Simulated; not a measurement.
# CH3PSi2 at 2 levels of theory: results, times and hardware

CH3PSi2 has 7 atoms, and is taken here as neutral and with spin multiplicity 1. A run at the r²SCAN-D4/def2-SVP level (83 basis functions) took 1.6 s, on 2 threads of an Intel Xeon Platinum 8259CL (Cascade Lake). Every run below took under ten seconds.

Neighbour distances include: Si–P 2.33 to 2.72 Å, Si–Si 2.32 Å, C–P 1.84 Å, Si–C 1.96 Å. Single points, computed with an electronic-structure code. Each one ran with 2 threads of an Intel Xeon Platinum 8259CL (Cascade Lake).

| Method | Basis | Energy (hartree) | HOMO–LUMO gap (eV) | Wall time | Notes |
| --- | --- | --- | --- | --- | --- |
| r²SCAN-D4 | def2-SVP (83 functions) | −959.73018 | 1.02 | 1.6 s | no search from other starts |
| HF | STO-3G (35 functions) | −947.14177 | – | 0.24 s |  |

No cost ratio is given, since the runs differ in settings.

The r²SCAN-D4/def2-SVP run was launched with `dft run input.yaml --threads 2 --pin off --max-ram 4350MiB --events-out events.jsonl --progress --plain --runs-dir runs`.

Each time is the wall time of a single run on a host shared with other jobs, which makes it rough. The times of the program are those of a development build of December 2026. Unless noted, its times include a search for a lower state from other starts. Results belong to these settings; their convergence is not shown here.
